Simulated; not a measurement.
# How long does CCSD(T) take for C2H7AlN?

C2H7AlN (SMILES C[N](C)[AlH]) has 11 atoms, and is taken here as neutral and with spin multiplicity 2. A run at the CCSD(T)/def2-SVP level (95 basis functions) finished in 9.5 s, on 4 threads of an Arm Neoverse V1. Every run below took under a minute.

Neighbour distances: Al–N 1.78 Å, C–N 1.44 Å, Al–H 1.61 Å, C–H 1.09 to 1.10 Å. Single points, run with an electronic-structure code. Settings: unrestricted. Hardware for each run: 4 threads of an Arm Neoverse V1.

| Method | Basis | Energy (hartree) | Correlation energy (hartree) | Dipole (D) | Wall time | Notes |
| --- | --- | --- | --- | --- | --- | --- |
| BLYP-D4 | def2-TZVPP (233 functions) | −377.58562 | – | – | 3.5 s |  |
| revPBE-D4 | def2-TZVPP (233 functions) | −377.56224 | – | – | 3.7 s |  |
| B97M-V | def2-TZVPP (233 functions) | −377.56411 | – | – | 15 s |  |
| r²SCAN-D4 | def2-TZVPP (233 functions) | −377.52439 | – | 1.13 | 9.5 s | also forces |
| HF | cc-pVTZ (222 functions) | −376.21277 | – | 0.86 | 3.4 s | also forces |
| CAM-B3LYP-D4 | def2-TZVPP (233 functions) | −377.57072 | – | – | 6.5 s |  |
| HSE06-D4 | def2-TZVPP (233 functions) | −377.34419 | – | – | 5.5 s |  |
| PBE0-D4 | def2-TZVPP (233 functions) | −377.35885 | – | – | 6.0 s |  |
| B2PLYP | def2-TZVPP (233 functions) | −377.39148 | – | – | 10 s | 8 frozen orbitals |
| MP2 | def2-TZVPP (233 functions) | −376.84218 | −0.62766 | – | 3.8 s | 8 frozen orbitals |
| RPA@PBE | def2-TZVPP (233 functions) | −377.24979 | −1.08227 | – | 8.0 s | 8 frozen orbitals |
| CCSD(T) | def2-SVP (95 functions) | −376.55350 | −0.57381 | – | 9.5 s | 8 frozen orbitals |

No ratio to BLYP-D4/def2-TZVPP is drawn for the higher levels, because of different settings or searches for a lower state.

The CCSD(T)/def2-SVP run was launched with `dft run in.yaml --threads 4 --pin off --events-out ev --progress --plain --max-ram 10444MiB`.

Times are wall-clock times, each measured once on a host shared with other jobs, which makes it rough. The times of the program are those of a development build of December 2026. Unless noted, its times include a search for a lower state from other starts. Results belong to these settings; their convergence is not shown here.
